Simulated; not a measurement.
# K2SnTe3 at 2 levels of theory: results, times and hardware

The system is a periodic cell of composition K2SnTe3. A run at the PBE0 level (24 atoms, 2×2×2 k mesh) finished in 6.5 min, on 6 threads of an Intel Xeon 6975P-C (Granite Rapids). Every run below took under ten minutes.

Cell: 24 atoms, space group Cmce, edges of 12.422, 12.422 and 8.772 Å, angles of 90°, 90° and 41.2°, 37.13 Å³ per atom. Single points with forces, stress, DOS, Bader charges, populations and fields on a grid, run with an electronic-structure code. Settings: no spin polarisation. Each one ran with 6 threads of an Intel Xeon 6975P-C (Granite Rapids).
- r²SCAN (plane waves to 500 eV with PAW (an earlier set); 4×4×4 mesh; also bands on a path): 3.3 min; gap 1.27 eV, pressure 0.0 GPa, largest force 0.012 eV/Å
- PBE0 (plane waves to 420 eV with PAW (an earlier set); 2×2×2 mesh): 6.5 min; gap 2.35 eV, pressure −0.2 GPa, largest force 0.208 eV/Å

No ratio is drawn from the two times, since the runs differ in settings.

Starting cell: 24 atoms, space group Cmce, edges of 12.353, 12.353 and 8.654 Å, angles of 90°, 90° and 40.9°, 36.01 Å³ per atom. Relaxation of cell and atoms, computed with an electronic-structure code. Settings: plane waves to 500 eV with PAW (an earlier set); a 4×4×4 k mesh; no spin polarisation. r²SCAN took 4.2 min on 6 threads of an Intel Xeon 6975P-C (Granite Rapids). Result: relaxed volume 37.13 Å³/atom, gap 1.27 eV.

The PBE0 run was launched with `dft run input.yaml --threads 6 --pin off --max-ram 14336MiB --backend cpu --events-out ev --progress --plain --runs-dir out`.

Each time is the wall time of a single run on a shared host, where other jobs can slow it. The times of the program are those of a development build of December 2026. Gaps are read on the k mesh, which can miss the band edges. The results hold for the settings shown, and need not be converged.
